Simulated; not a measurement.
# What r²SCAN and CCSD(T) cost for C6H7NS

C6H7NS (SMILES C=Cn1ccc(S)c1) has 15 atoms, and is taken here as neutral and with spin multiplicity 1. A run at the CCSD(T)/def2-SVP level (151 basis functions) finished in 1.8 min, on 2 threads of an Intel Xeon at 2.5 GHz (Skylake/Cascade Lake). Every run below took under five minutes.

Neighbour distances include: C–S 1.77 Å, C–N 1.38 to 1.40 Å, C–C 1.34 to 1.43 Å, S–H 1.35 Å. Single points, run with an electronic-structure code. Hardware for each run: 2 threads of an Intel Xeon at 2.5 GHz (Skylake/Cascade Lake).

| Method | Basis | Energy (hartree) | Correlation energy (hartree) | Wall time | Notes |
| --- | --- | --- | --- | --- | --- |
| MP2 | def2-TZVPP (357 functions) | −684.66692 | −1.33627 | 58 s | 12 frozen orbitals |
| CCSD(T) | def2-SVP (151 functions) | −684.06834 | −1.18954 | 1.8 min | 12 frozen orbitals |

No cost ratio is given, since the runs differ in settings.

Another geometry was used too. Neighbour distances include: C–S 1.76 Å, C–N 1.37 to 1.38 Å, C–C 1.33 to 1.42 Å, S–H 1.33 Å. Single point, run with an electronic-structure code. Settings: def2-SVP (151 functions); no search from other starts. r²SCAN-D4 took 7.2 s on 2 threads of an Intel Xeon at 2.5 GHz (Skylake/Cascade Lake). Result: energy −685.22758 hartree, HOMO–LUMO gap 3.76 eV.

The CCSD(T)/def2-SVP run was launched with `dft run input.yaml --threads 2 --pin off --max-ram 5220MiB --events-out events.jsonl --progress --plain --runs-dir runs`.

Times are wall-clock times, each measured once on a shared host, where other jobs can slow it. The times of the program are those of a development build of December 2026. Unless noted, its times include a search for a lower state from other starts. The results hold for the settings shown, and need not be converged.
